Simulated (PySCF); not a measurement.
# TlOCl at 2 levels of theory: results, times and hardware

TlOCl has 3 atoms, and is taken here as neutral and with spin multiplicity 1. A run at the B3LYP level (58 basis functions) needed 1.1 s in PySCF, on 2 threads of an Arm Neoverse V2, building on an earlier run. Every run below took under ten seconds.

Neighbour distances: Tl–Cl 2.37 Å, Tl–O 1.90 Å. Single points with forces, computed with PySCF 2.14.0. Settings: Tl def2-SVP with ECP60, O def2-SVP, Cl def2-SVP (58 functions); density fitting; started from an earlier run. Each one ran with 2 threads of an Arm Neoverse V2.

| Method | Energy (hartree) | HOMO–LUMO gap (eV) | Dipole (D) | Wall time |
| --- | --- | --- | --- | --- |
| M06-L | −707.79927 | 2.73 | 1.84 | 1.6 s |
| B3LYP | −707.75917 | 4.21 | 2.20 | 1.1 s |

No ratio is drawn from the two times, because of a start from an earlier run.

The B3LYP run was launched with `OMP_NUM_THREADS=2 python run.py`.

Times are wall-clock times, each measured once on a host shared with other jobs, which makes it rough. Results belong to these settings; their convergence is not shown here.
